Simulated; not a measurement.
# NSe at 9 levels of theory: results, times and hardware

NSe has 2 atoms, and is taken here with a charge of +1 and with spin multiplicity 3, which need not be its ground state. A run at the B2PLYP/def2-QZVPP level (146 basis functions) needed 44 s, on 1 thread of an Arm Neoverse V2.

Neighbour distances: N–Se 1.86 Å. Single points, run with an electronic-structure code. Settings: def2-QZVPP (146 functions); unrestricted. Each run used 1 thread of an Arm Neoverse V2.

| Method | Energy (hartree) | Wall time | Notes |
| --- | --- | --- | --- |
| BLYP | −2455.91247 | 24 s |  |
| PBE | −2455.44866 | 25 s |  |
| B97M-V | −2455.40698 | 36 s |  |
| r²SCAN | −2455.81957 | 66 s |  |
| HF | −2453.93285 | 31 s |  |
| B3LYP | −2455.89375 | 7.5 s |  |
| PBE0 | −2455.50887 | 18 s |  |
| ωB97M-V | −2455.70346 | 61 s |  |
| B2PLYP | −2455.40444 | 44 s | 15 frozen orbitals |

No ratio to PBE is drawn for the higher levels, because of searches for a lower state. ⟨S²⟩ of the unrestricted determinant reaches 2.88, against 2.00 for a pure spin state.

The B2PLYP run was launched with `dft run in.yaml --threads 1 --pin off --events-out ev --progress --plain --max-ram 2393MiB`.

Each time is the wall time of a single run on a shared host, where other jobs can slow it. The times of the program are those of a development build of December 2026. Unless noted, its times include a search for a lower state from other starts. The results hold for the settings shown, and need not be converged.
